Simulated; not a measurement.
# C4H5BClF: results and run times by method

C4H5BClF (SMILES FB(Cl)C12CC1C2) has 12 atoms, and is taken here as neutral and with spin multiplicity 1. A run at the CCSD(T)/def2-SVP level (127 basis functions) finished in 30 s, on 2 threads of an Intel Xeon at 2.7 GHz. Every run below took under a minute.

Neighbour distances include: B–Cl 1.77 Å, B–F 1.33 Å, C–C 1.49 to 1.53 Å, B–C 1.52 Å. Single points, run with an electronic-structure code. Hardware for each run: 2 threads of an Intel Xeon at 2.7 GHz.

| Method | Basis | Energy (hartree) | Correlation energy (hartree) | Wall time | Notes |
| --- | --- | --- | --- | --- | --- |
| MP2 | def2-TZVPP (298 functions) | −739.35159 | −1.18582 | 12 s | 11 frozen orbitals |
| CCSD(T) | def2-SVP (127 functions) | −738.70868 | −1.01636 | 30 s | 11 frozen orbitals |

No cost ratio is given, since the runs differ in settings.

Another geometry was used too. Neighbour distances include: B–Cl 1.73 Å, B–F 1.33 Å, C–C 1.48 to 1.52 Å, B–C 1.51 Å. Single point, computed with an electronic-structure code. Settings: def2-SVP (127 functions); no search from other starts. r²SCAN-D4 took 2.3 s on 2 threads of an Intel Xeon at 2.7 GHz. Result: energy −739.84040 hartree.

The CCSD(T)/def2-SVP run was launched with `dft run input.yaml --threads 2 --pin off --max-ram 4350MiB --events-out events.jsonl --progress --plain --runs-dir runs`.

Times are wall-clock times, each measured once on a shared host, where other jobs can slow it. The program was a development build of December 2026, and later builds may differ in speed. Unless noted, its times include a search for a lower state from other starts. Results belong to these settings; their convergence is not shown here.
